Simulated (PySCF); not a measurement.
# C3H4Au at 6 levels of theory: results, times and hardware

C3H4Au has 8 atoms, and is taken here with a charge of +1 and with spin multiplicity 1. A run at the HSE06/def2-TZVP level (157 basis functions) took 11 s in PySCF, on 1 thread of an AMD EPYC 9R14 (Zen 4). Every run below took under a minute.

Neighbour distances: Au–C 2.15 Å, C–C 1.38 to 1.50 Å, C–H 1.09 to 1.10 Å. Single points, computed with PySCF 2.14.0 (with in-house routines). Settings: def2-TZVP (157 functions); density fitting; core potential. Each run used 1 thread of an AMD EPYC 9R14 (Zen 4).
- LDA: 9.5 s; energy −250.85320 hartree, HOMO–LUMO gap 3.01 eV
- BLYP-D3(BJ): 11 s; energy −252.07380 hartree, HOMO–LUMO gap 3.01 eV
- HF: 1.4 s; energy −250.41725 hartree, HOMO–LUMO gap 10.95 eV
- HSE06: 11 s; energy −251.99116 hartree, HOMO–LUMO gap 4.41 eV
- PBE0-D3(BJ): 4.0 s; energy −251.98955 hartree, HOMO–LUMO gap 5.19 eV
- ωB97X-D3(BJ): 5.0 s; energy −252.23245 hartree, HOMO–LUMO gap 9.51 eV

At the same numerical settings on the same kind of machine, PBE0-D3(BJ) took about 0.42 times as long as LDA. A ratio under one can come from fewer iterations or a quieter host.

Times are wall-clock times, each measured once on a host shared with other jobs, which makes it rough. Results belong to these settings; their convergence is not shown here.
